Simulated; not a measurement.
What HF and r²SCAN cost for CHFNaSi

CHFNaSi (SMILES [F][Na]1[C][SiH]1) has 5 atoms, and is taken here as neutral and with spin multiplicity 2. A run at the r²SCAN-D4/def2-SVP level (66 basis functions) finished in 5.7 s, on 1 thread of an Arm Neoverse V1. Every run below took under ten seconds.

Neighbour distances include: Na–Si 2.87 Å, Si–C 1.72 Å, Na–F 1.88 Å, Na–C 2.49 Å. Single points, run with an electronic-structure code. Settings: unrestricted. Each run used 1 thread of an Arm Neoverse V1.

Method     Basis                    Energy (hartree)  Wall time  Notes
r²SCAN-D4  def2-SVP (66 functions)  −589.82453        5.7 s      no search from other starts
HF         STO-3G (29 functions)    −581.25644        0.48 s

No ratio is drawn from the two times, since the runs differ in settings. ⟨S²⟩ of the unrestricted determinant reaches 1.53, against 0.75 for a pure spin state.

The r²SCAN-D4/def2-SVP run was launched with:
    dft run input.yaml --threads 1 --pin off --max-ram 2610MiB --events-out events.jsonl --progress --plain --runs-dir runs

Each time is the wall time of a single run on a shared host, where other jobs can slow it. The program was a development build of December 2026, and later builds may differ in speed. Unless noted, its times include a search for a lower state from other starts. The results hold for the settings shown, and need not be converged.
